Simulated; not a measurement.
# Timings for CH6Al2BF: HF and r²SCAN

CH6Al2BF has 11 atoms, and is taken here as neutral and with spin multiplicity 1. A run at the r²SCAN-D4/def2-SVP level (108 basis functions) needed 1.9 s, on 2 threads of an Arm Neoverse V2. Every run below took under ten seconds.

Neighbour distances include: Al–Al 2.87 Å, Al–F 1.77 to 1.88 Å, Al–C 2.10 Å, Al–B 2.05 Å. Single points, run with an electronic-structure code. Hardware for each run: 2 threads of an Arm Neoverse V2.

| Method | Basis | Energy (hartree) | Wall time | Notes |
| --- | --- | --- | --- | --- |
| r²SCAN-D4 | def2-SVP (108 functions) | −650.89402 | 1.9 s | no search from other starts |
| HF | STO-3G (39 functions) | −641.40155 | 0.14 s |  |

No ratio is drawn from the two times, since the runs differ in settings.

The r²SCAN-D4/def2-SVP run was launched with `dft run input.yaml --threads 2 --pin off --max-ram 4350MiB --events-out events.jsonl --progress --plain --runs-dir runs`.

Times are wall-clock times, each measured once on a shared host, where other jobs can slow it. The program was a development build of December 2026, and later builds may differ in speed. Unless noted, its times include a search for a lower state from other starts. Results belong to these settings; their convergence is not shown here.
